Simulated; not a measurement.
# What PBE and RPA@PBE cost for Cd5

Cd5 has 5 atoms, and is taken here with a charge of −1 and with spin multiplicity 2. A run at the RPA@PBE/def2-TZVPD level (200 basis functions) needed 58 s, on 4 threads of an Intel Xeon at 2.5 GHz, building on an earlier run. Every run below took under five minutes.

Neighbour distances: Cd–Cd 3.05 to 3.06 Å. Single points, run with an electronic-structure code. Settings: def2-TZVPD (200 functions); unrestricted; no search from other starts; core potential; started from an earlier run. Each one ran with 4 threads of an Intel Xeon at 2.5 GHz.

| Method | Energy (hartree) | Correlation energy (hartree) | Wall time | Notes |
| --- | --- | --- | --- | --- |
| PBE | −838.99060 | – | 45 s | also forces |
| r²SCAN | −839.23713 | – | 82 s |  |
| HSE06 | −838.91350 | – | 32 s |  |
| PBE0 | −838.91570 | – | 44 s |  |
| ωB97M-V | −838.60638 | – | 98 s |  |
| MP2 | −836.92798 | −2.54910 | 64 s | no frozen orbitals |
| RPA@PBE | −837.58104 | −3.29224 | 58 s | no frozen orbitals |

No ratio to PBE is drawn for the higher levels, since the runs differ in settings. The highest filled level lies above zero in at least one run, where the extra charge is then held only by the finite basis. ⟨S²⟩ of the unrestricted determinant reaches 0.99, against 0.75 for a pure spin state.

The RPA@PBE run was launched with `dft run in.yaml --threads 4 --pin off --events-out ev --progress --plain --max-ram 4787MiB`.

Times are wall-clock times, each measured once on a shared host, where other jobs can slow it. The program was a development build of December 2026, and later builds may differ in speed. Results belong to these settings; their convergence is not shown here.
